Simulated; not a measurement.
C3H3FSZn at 11 levels of theory: results, times and hardware

C3H3FSZn (SMILES F[C]1([ZnH])C=CS1) has 9 atoms, and is taken here as neutral and with spin multiplicity 1. A run at the CCSD(T)/def2-TZVPP level (272 basis functions) finished in 2.1 min, on 4 threads of an AMD EPYC 9R45 (Zen 5).

Neighbour distances include: Zn–C 1.98 Å, C–S 1.76 to 1.89 Å, C–F 1.36 Å, C–C 1.34 to 1.48 Å. Single points, run with an electronic-structure code. Each run used 4 threads of an AMD EPYC 9R45 (Zen 5).

Method     Basis                       Energy (hartree)  Correlation energy (hartree)  HOMO–LUMO gap (eV)  Dipole (D)  Wall time  Notes
LDA        def2-TZVPP (272 functions)  −2387.62900       –                             3.67                –           0.90 s
BLYP-D4    def2-TZVPP (272 functions)  −2393.62643       –                             3.66                –           1.4 s
B97M-V     def2-TZVPP (272 functions)  −2393.08904       –                             4.12                –           4.7 s
r²SCAN-D4  def2-TZVPP (272 functions)  −2393.42901       –                             4.15                1.63        2.9 s      also forces
HSE06-D4   def2-TZVPP (272 functions)  −2392.94177       –                             4.89                –           2.5 s
PBE0-D4    def2-TZVPP (272 functions)  −2392.96143       –                             5.65                –           2.2 s
ωB97X-V    def2-TZVPP (272 functions)  −2393.27661       –                             9.75                –           4.8 s
B2PLYP     def2-TZVPP (272 functions)  −2393.01005       –                             –                   –           3.7 s      18 frozen orbitals
MP2        def2-QZVPP (488 functions)  −2391.70127       −1.51939                      –                   –           15 s       18 frozen orbitals
RPA@PBE    def2-TZVPP (272 functions)  −2392.08372       −2.06323                      –                   –           3.3 s      18 frozen orbitals
CCSD(T)    def2-TZVPP (272 functions)  −2391.56958       −1.44925                      –                   –           2.1 min    18 frozen orbitals

With matching settings and hardware, B2PLYP/def2-TZVPP took about 2.7 times as long as BLYP-D4/def2-TZVPP, RPA@PBE/def2-TZVPP about 2.4 times and CCSD(T)/def2-TZVPP about 94 times. No ratio to BLYP-D4/def2-TZVPP is drawn for r²SCAN-D4/def2-TZVPP or MP2/def2-QZVPP, since the runs differ in settings.

The CCSD(T)/def2-TZVPP run was launched with:
    dft run in.yaml --threads 4 --pin off --events-out ev --progress --plain --max-ram 10444MiB

Each time is the wall time of a single run on a host shared with other jobs, which makes it rough. The program was a development build of December 2026, and later builds may differ in speed. Unless noted, its times include a search for a lower state from other starts. Results belong to these settings; their convergence is not shown here.
